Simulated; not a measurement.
# Timings for InB17N18: PBE, HSE06 and more

The system is a supercell of composition InB17N18. A run at the HSE06 level (36 atoms, 1×1×1 shifted k mesh) took 17 s, on one NVIDIA H100 GPU and 2 threads of an AMD EPYC 7R13 (Zen 3), building on an earlier run. Every run below took under a minute.

Cell: 36 atoms, edges of 7.465, 7.465 and 6.495 Å, angles of 90°, 90° and 120°, 8.71 Å³ per atom. Single points with forces, run with an electronic-structure code. Settings: a 1×1×1 shifted k mesh; no spin polarisation. Each run used one NVIDIA H100 GPU and 2 threads of an AMD EPYC 7R13 (Zen 3).
- PBE (plane waves to 550 eV with PAW (an earlier set)): 2.5 s; gap 3.05 eV, largest force 0.026 eV/Å
- r²SCAN (plane waves to 500 eV with PAW (an earlier set)): 3.2 s; gap 3.46 eV, largest force 0.234 eV/Å
- HSE06 (plane waves to 420 eV with PAW (an earlier set); started from an earlier run; also populations and analysis of states): 17 s; gap 4.43 eV, largest force 0.428 eV/Å

No ratio to PBE is drawn for r²SCAN or HSE06, since the runs differ in settings.

Times are wall-clock times, each measured once on a host shared with other jobs, which makes it rough. Other jobs may have used the GPU too. The program was a development build of December 2026, and later builds may differ in speed. Gaps lie between the cell's highest filled and lowest empty level on the k mesh. The 1×1×1 mesh is coarse, and a denser one would cost more. Results belong to these settings; their convergence is not shown here.
